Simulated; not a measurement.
# Cu32O17: results and run times by method

The system is a supercell of composition Cu32O17 with a charge of −1 per cell. A run at the HSE06 level (49 atoms, 1×1×1 shifted k mesh) finished in 63 s, on one NVIDIA H100 GPU and 4 threads of an AMD EPYC 7R13 (Zen 3). Every run below took under five minutes.

Cell: 49 atoms, edges of 8.445 Å, angles of 90°, 12.29 Å³ per atom. Single point with forces, populations, fields on a grid and analysis of states, run with an electronic-structure code. Settings: plane waves to 420 eV with PAW; a 1×1×1 shifted k mesh; spin-polarised; symmetry off. HSE06 took 63 s on one NVIDIA H100 GPU and 4 threads of an AMD EPYC 7R13 (Zen 3). Result: gap 1.31 eV, largest force 0.786 eV/Å, net moment 1.00 μB.

At one k point in this cell, the results of HSE06 may be off. The forces show that the atoms are well away from equilibrium.

Starting cell: 49 atoms, edges of 8.445 Å, angles of 90°, 12.29 Å³ per atom. Its atoms' positions may differ from those above. Relaxation of the atoms, run with an electronic-structure code. Further output: populations. Settings: plane waves to 420 eV with PAW; a 1×1×1 shifted k mesh; spin-polarised; symmetry off. PBEsol took 43 s on one NVIDIA H100 GPU and 4 threads of an AMD EPYC 7R13 (Zen 3). Result: gap 0.24 eV, net moment 1.00 μB.

The HSE06 run was launched with `dft run in.yaml --threads 4 --pin off --max-ram 61750MiB --runs-dir r --events-out ev --progress --plain --backend cuda --devices 0, --max-vram 37GiB`.

Times are wall-clock times, each measured once on a host shared with other jobs, which makes it rough. Other jobs may have used the GPU too. The times of the program are those of a development build of December 2026. With spin, its times can include a search for a lower state. Gaps lie between the cell's highest filled and lowest empty level on the k mesh. The 1×1×1 mesh is coarse, and a denser one would cost more. Results belong to these settings; their convergence is not shown here.
